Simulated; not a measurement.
# Timings for CH5BGe: HF and r²SCAN

CH5BGe (SMILES B[CH][GeH2+]) has 8 atoms, and is taken here with a charge of +1 and with spin multiplicity 2. A run at the r²SCAN-D4/def2-SVP level (85 basis functions) finished in 1.2 s, on 2 threads of an Intel Xeon 6975P-C (Granite Rapids).

Neighbour distances include: Ge–C 1.90 Å, B–C 1.49 Å, Ge–H 1.52 Å, C–H 1.09 Å. Single points, computed with an electronic-structure code. Settings: unrestricted. Hardware for each run: 2 threads of an Intel Xeon 6975P-C (Granite Rapids).
- r²SCAN-D4 (def2-SVP, 85 functions; no search from other starts): 1.2 s; energy −2142.21238 hartree
- HF (STO-3G, 33 functions): 0.14 s; energy −2116.17276 hartree

No ratio is drawn from the two times, since the runs differ in settings.

The r²SCAN-D4/def2-SVP run was launched with `dft run input.yaml --threads 2 --pin off --max-ram 4350MiB --events-out events.jsonl --progress --plain --runs-dir runs`.

Times are wall-clock times, each measured once on a host shared with other jobs, which makes it rough. The times of the program are those of a development build of December 2026. Unless noted, its times include a search for a lower state from other starts. The results hold for the settings shown, and need not be converged.
